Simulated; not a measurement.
# Timings for CH3CuGeSi: HF and r²SCAN

CH3CuGeSi has 7 atoms, and is taken here as neutral and with spin multiplicity 1. A run at the r²SCAN-D4/def2-SVP level (110 basis functions) finished in 1.4 s, on 2 threads of an Intel Xeon 6975P-C (Granite Rapids). Every run below took under ten seconds.

Neighbour distances include: Cu–Si 2.24 Å, Ge–C 1.97 Å, Si–C 1.76 Å, Ge–H 1.64 Å. Single points, run with an electronic-structure code. Each one ran with 2 threads of an Intel Xeon 6975P-C (Granite Rapids).
- r²SCAN-D4 (def2-SVP, 110 functions; no search from other starts): 1.4 s; energy −4046.14065 hartree, HOMO–LUMO gap 1.74 eV
- HF (STO-3G, 53 functions): 1.9 s; energy −3996.63123 hartree

No ratio is drawn from the two times, since the runs differ in settings.

The r²SCAN-D4/def2-SVP run was launched with `dft run input.yaml --threads 2 --pin off --max-ram 4350MiB --events-out events.jsonl --progress --plain --runs-dir runs`.

Times are wall-clock times, each measured once on a shared host, where other jobs can slow it. The times of the program are those of a development build of December 2026. Unless noted, its times include a search for a lower state from other starts. Results belong to these settings; their convergence is not shown here.
